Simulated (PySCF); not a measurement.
# Timings for AlH2I: PBE, CCSD(T) and more

AlH2I (SMILES [AlH2][I]) has 4 atoms, and is taken here as neutral and with spin multiplicity 3, which need not be its ground state. A run at the CCSD(T)/STO-6G level (38 basis functions) took 4.8 s in PySCF, on 1 thread of an Arm Neoverse N1. Every run below took under a minute.

Neighbour distances: Al–I 2.51 Å, Al–H 1.54 Å. Single points, computed with PySCF 2.14.0. Settings: STO-6G (38 functions). Hardware for each run: 1 thread of an Arm Neoverse N1.

| Method | Energy (hartree) | Correlation energy (hartree) | Dipole (D) | Wall time | Notes |
| --- | --- | --- | --- | --- | --- |
| PBE | −7129.65820 | – | 0.26 | 19 s | unrestricted |
| SVWN5 | −7123.07578 | – | 0.69 | 11 s | unrestricted |
| r²SCAN | −7130.56906 | – | 0.21 | 28 s | unrestricted |
| B3LYP | −7130.41522 | – | 0.05 | 19 s | unrestricted |
| M06-2X | −7130.60512 | – | 0.85 | 53 s | unrestricted |
| PBE0 | −7129.96441 | – | 0.55 | 30 s | unrestricted |
| B2PLYP | −7129.67078 | – | – | 22 s | 23 frozen orbitals; unrestricted |
| CCSD(T) | −7127.57870 | −0.04215 | – | 4.8 s | 23 frozen orbitals; restricted open-shell |

At the same numerical settings on the same kind of machine, r²SCAN took about 1.4 times as long as PBE, PBE0 about 1.5 times and B2PLYP about 1.1 times. No ratio to PBE is drawn for CCSD(T), since the runs differ in settings.

The CCSD(T) run was launched with `OMP_NUM_THREADS=1 python calc.py`.

Each time is the wall time of a single run on a shared host, where other jobs can slow it. Results belong to these settings; their convergence is not shown here.
